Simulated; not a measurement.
What PBE and r²SCAN cost for MoSi4

The system is a crystal of composition MoSi4. A run at the r²SCAN level (5 atoms, 10×10×10 k mesh) needed 34 s, on 1 thread of an Intel Xeon at 2.7 GHz. Every run below took under five minutes.

Cell: 5 atoms, space group Immm, edges of 4.807 Å, angles of 122.3°, 112.5° and 94.7°, 16.13 Å³ per atom. Single points with forces and stress, run with an electronic-structure code. Settings: a 10×10×10 k mesh; no spin polarisation. Each run used 1 thread of an Intel Xeon at 2.7 GHz.

Method  Basis        Gap (eV)  Pressure (GPa)  Largest force (eV/Å)  Wall time  Notes
PBE     PAW, 420 eV  none      0.0             0.001                 86 s       also bands on a path, DOS, Bader charges, populations and fields on a grid
r²SCAN  PAW, 500 eV  none      −2.3            0.120                 34 s

No cost ratio is given, since the runs differ in settings.

The r²SCAN run was launched with:
    dft run input.yaml --threads 1 --pin off --max-ram 2560MiB --backend cpu --events-out ev --progress --plain --runs-dir out

Times are wall-clock times, each measured once on a shared host, where other jobs can slow it. The program was a development build of December 2026, and later builds may differ in speed. Results belong to these settings; their convergence is not shown here.
